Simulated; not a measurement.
# LiSi64C64: results and run times by method

The system is a supercell of composition LiSi64C64 with a charge of −1 per cell. A run at the HSE06 level (129 atoms, 1×1×1 shifted k mesh) took 18 s, on one NVIDIA H100 GPU and 4 threads of an AMD EPYC 7R13 (Zen 3), building on an earlier run. Every run below took under a minute.

Cell: 129 atoms, edges of 12.388 Å, angles of 60°, 10.42 Å³ per atom. Single points with forces, computed with an electronic-structure code. Settings: no spin polarisation. Each one ran with one NVIDIA H100 GPU and 4 threads of an AMD EPYC 7R13 (Zen 3).

| Method | Basis | k mesh | Gap (eV) | Largest force (eV/Å) | Wall time | Notes |
| --- | --- | --- | --- | --- | --- | --- |
| PBE | PAW (an earlier set), 420 eV | 2×2×2 shifted | none | 0.390 | 9.5 s | started from an earlier run; also populations and analysis of states |
| r²SCAN | PAW (an earlier set), 500 eV | 2×2×2 shifted | none | 0.410 | 4.7 s |  |
| HSE06 | PAW (an earlier set), 420 eV | 1×1×1 shifted | – | 0.083 | 18 s | started from an earlier run; also populations and analysis of states |

No ratio to PBE is drawn for r²SCAN or HSE06, since the runs differ in settings. At one k point in this cell, the results of HSE06 may be off.

Each time is the wall time of a single run on a shared host, where other jobs can slow it. Other jobs may have used the GPU too. The program was a development build of December 2026, and later builds may differ in speed. The results hold for the settings shown, and need not be converged.
